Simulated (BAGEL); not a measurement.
# CH3BClFS at 3 levels of theory: results, times and hardware

CH3BClFS (SMILES CSB(F)Cl) has 8 atoms, and is taken here as neutral and with spin multiplicity 1. A run at the B3LYP/def2-SVP level (93 basis functions) finished in 8.7 s in BAGEL, on 1 thread of an Arm Neoverse V2. Every run below took under ten seconds.

Neighbour distances include: C–S 1.81 Å, B–Cl 1.75 Å, B–S 1.78 Å, B–F 1.32 Å. Single points, computed with BAGEL 1.2.2. Settings: def2-SVP (93 functions); density fitting with qzvpp-jkfit. Each run used 1 thread of an Arm Neoverse V2.

| Method | Energy (hartree) | HOMO–LUMO gap (eV) | Dipole (D) | Wall time |
| --- | --- | --- | --- | --- |
| HF | −1020.50391 | 14.03 | 2.11 | 1.9 s |
| B3LYP | −1022.76665 | 7.00 | 1.96 | 8.7 s |
| PBE0 | −1022.26887 | 7.46 | 2.07 | 8.7 s |

No ratio to HF is drawn for B3LYP or PBE0, because of a very short run.

The B3LYP run was launched with `BAGEL_NUM_THREADS=1 BAGEL calc.json > calc.out`.

Times are wall-clock times, each measured once on a host shared with other jobs, which makes it rough. The results hold for the settings shown, and need not be converged.
